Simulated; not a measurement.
# C2H5CdF at 2 levels of theory: results, times and hardware

C2H5CdF (SMILES C[CH2][Cd][F]) has 9 atoms, and is taken here as neutral and with spin multiplicity 3, which need not be its ground state. A run at the PBE0/def2-TZVPD level (199 basis functions) finished in 15 s, on 2 threads of an Arm Neoverse V2.

Neighbour distances: Cd–F 1.94 Å, Cd–C 2.10 Å, C–C 1.52 Å, C–H 1.10 Å. Single point, computed with an electronic-structure code. Settings: def2-TZVPD (199 functions); unrestricted; core potential. PBE0 took 15 s on 2 threads of an Arm Neoverse V2. Result: energy −346.53296 hartree.

Another geometry was used too. Neighbour distances: Cd–F 2.02 Å, Cd–C 2.17 Å, C–C 1.52 Å, C–H 1.09 Å. Single point, computed with an electronic-structure code. Settings: def2-SVP (98 functions); unrestricted; no search from other starts; core potential. r²SCAN-D4 took 3.9 s on 2 threads of an Arm Neoverse V2. Result: energy −346.50860 hartree.

The PBE0/def2-TZVPD run was launched with `dft run input.yaml --threads 2 --pin off --max-ram 5220MiB --events-out events.jsonl --progress --plain --runs-dir runs`.

Times are wall-clock times, each measured once on a shared host, where other jobs can slow it. The times of the program are those of a development build of December 2026. Unless noted, its times include a search for a lower state from other starts. The results hold for the settings shown, and need not be converged.
